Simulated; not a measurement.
# SnNH4SOF: results and run times by method

SnNH4SOF (SMILES [NH2][Sn]([OH])([F])[SH]) has 9 atoms, and is taken here as neutral and with spin multiplicity 1. A run at the CCSD(T)/def2-TZVPP level (241 basis functions) needed 4.6 min, on 4 threads of an Arm Neoverse V1. Every run below took under five minutes.

Neighbour distances include: Sn–S 2.37 Å, Sn–F 1.93 Å, Sn–O 1.94 Å, Sn–N 1.99 Å. Single points, computed with an electronic-structure code. Settings: core potential. Each run used 4 threads of an Arm Neoverse V1.

| Method | Basis | Energy (hartree) | Correlation energy (hartree) | HOMO–LUMO gap (eV) | Dipole (D) | Wall time | Notes |
| --- | --- | --- | --- | --- | --- | --- | --- |
| LDA | def2-TZVPP (241 functions) | −841.59527 | – | 4.00 | – | 1.6 s |  |
| revPBE-D4 | def2-TZVPP (241 functions) | −844.85014 | – | 4.20 | – | 3.1 s |  |
| B97M-V | def2-TZVPP (241 functions) | −844.76758 | – | 4.78 | – | 12 s |  |
| r²SCAN-D4 | def2-TZVPP (241 functions) | −844.88626 | – | 4.71 | 0.63 | 6.0 s | also forces |
| HSE06-D4 | def2-TZVPP (241 functions) | −844.54911 | – | 5.64 | – | 7.0 s |  |
| PBE0-D4 | def2-TZVPP (241 functions) | −844.56852 | – | 6.42 | – | 4.8 s |  |
| r²SCAN0-D4 | def2-TZVPP (241 functions) | −844.81657 | – | 6.78 | – | 12 s |  |
| B2PLYP | def2-TZVPP (241 functions) | −844.45884 | – | – | – | 6.5 s | 12 frozen orbitals |
| MP2 | def2-QZVPP (443 functions) | −843.70137 | −1.49976 | – | – | 19 s | 12 frozen orbitals |
| RPA@PBE | def2-TZVPP (241 functions) | −843.92393 | −1.82574 | – | – | 7.0 s | 12 frozen orbitals |
| CCSD(T) | def2-TZVPP (241 functions) | −843.44357 | −1.26790 | – | – | 4.6 min | 12 frozen orbitals |

With matching settings and hardware, B2PLYP/def2-TZVPP took about 4.2 times as long as LDA/def2-TZVPP, RPA@PBE/def2-TZVPP about 4.5 times and CCSD(T)/def2-TZVPP about 180 times. No ratio to LDA/def2-TZVPP is drawn for r²SCAN-D4/def2-TZVPP or MP2/def2-QZVPP, since the runs differ in settings.

The CCSD(T)/def2-TZVPP run was launched with `dft run in.yaml --threads 4 --pin off --events-out ev --progress --plain --max-ram 10444MiB`.

Each time is the wall time of a single run on a shared host, where other jobs can slow it. The program was a development build of December 2026, and later builds may differ in speed. Unless noted, its times include a search for a lower state from other starts. The results hold for the settings shown, and need not be converged.
